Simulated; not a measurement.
# CH4FGa: results and run times by method

CH4FGa (SMILES [CH3][GaH][F]) has 7 atoms, and is taken here as neutral and with spin multiplicity 3, which need not be its ground state. A run at the PBE0/def2-TZVPD level (167 basis functions) finished in 20 s, on 1 thread of an Intel Xeon at 2.5 GHz (Skylake/Cascade Lake). Every run below took under a minute.

Neighbour distances: Ga–F 1.77 Å, Ga–C 1.97 Å, Ga–H 1.58 Å, C–H 1.09 to 1.10 Å. Single point, run with an electronic-structure code. Settings: def2-TZVPD (167 functions); unrestricted. PBE0 took 20 s on 1 thread of an Intel Xeon at 2.5 GHz (Skylake/Cascade Lake). Result: energy −2064.71474 hartree.

Another geometry was used too. Neighbour distances: Ga–F 1.75 Å, Ga–C 2.03 Å, Ga–H 1.55 Å, C–H 1.09 Å. Single point, run with an electronic-structure code. Settings: def2-SVP (80 functions); unrestricted; no search from other starts. r²SCAN-D4 took 7.5 s on 1 thread of an Intel Xeon at 2.5 GHz (Skylake/Cascade Lake). Result: energy −2064.62637 hartree.

The PBE0/def2-TZVPD run was launched with `dft run input.yaml --threads 1 --pin off --max-ram 2610MiB --events-out events.jsonl --progress --plain --runs-dir runs`.

Each time is the wall time of a single run on a shared host, where other jobs can slow it. The times of the program are those of a development build of December 2026. Unless noted, its times include a search for a lower state from other starts. The results hold for the settings shown, and need not be converged.
